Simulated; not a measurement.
# HfTe2 at 4 levels of theory: results, times and hardware

The system is a crystal of composition HfTe2. A run at the HSE06 level (3 atoms, 4×4×4 k mesh) finished in 14 s, on 4 threads of an Arm Neoverse V2. Every run below took under a minute.

Cell: 3 atoms, space group Fm-3m, edges of 5.010 Å, angles of 60°, 29.65 Å³ per atom. Single points with forces and stress, computed with an electronic-structure code. Settings: no spin polarisation.

| Method | Basis | k mesh | Gap (eV) | Pressure (GPa) | Wall time | Hardware | Notes |
| --- | --- | --- | --- | --- | --- | --- | --- |
| PBE | PAW, 420 eV | 6×6×6 | none | 0.2 | 4.5 s | 2 threads, Arm Neoverse V1 | also bands on a path and fields on a grid |
| PBEsol | PAW, 420 eV | 4×4×4 | none | −2.5 | 0.74 s | 4 threads, Arm Neoverse V2 |  |
| r²SCAN | PAW, 500 eV | 4×4×4 | none | −0.3 | 2.6 s | 4 threads, Arm Neoverse N1 |  |
| HSE06 | PAW, 420 eV | 4×4×4 | none | −0.8 | 14 s | 4 threads, Arm Neoverse V2 |  |

No ratio to PBE is drawn for r²SCAN or HSE06, since the runs differ in hardware and settings.

Starting cell: 3 atoms, space group Fm-3m, edges of 5.016 Å, angles of 60°, 29.75 Å³ per atom. Relaxation of cell and atoms, run with an electronic-structure code. Settings: plane waves to 500 eV with PAW; a 6×6×6 k mesh; no spin polarisation. r²SCAN took 15 s on 2 threads of an Arm Neoverse V1. Result: relaxed volume 29.65 Å³/atom, no gap.

The HSE06 run was launched with `dft run input.yaml --threads 4 --pin off --max-ram 3686MiB --backend cpu --events-out ev --progress --plain --runs-dir out`.

Each time is the wall time of a single run on a shared host, where other jobs can slow it. The times of the program are those of a development build of December 2026. Results belong to these settings; their convergence is not shown here.
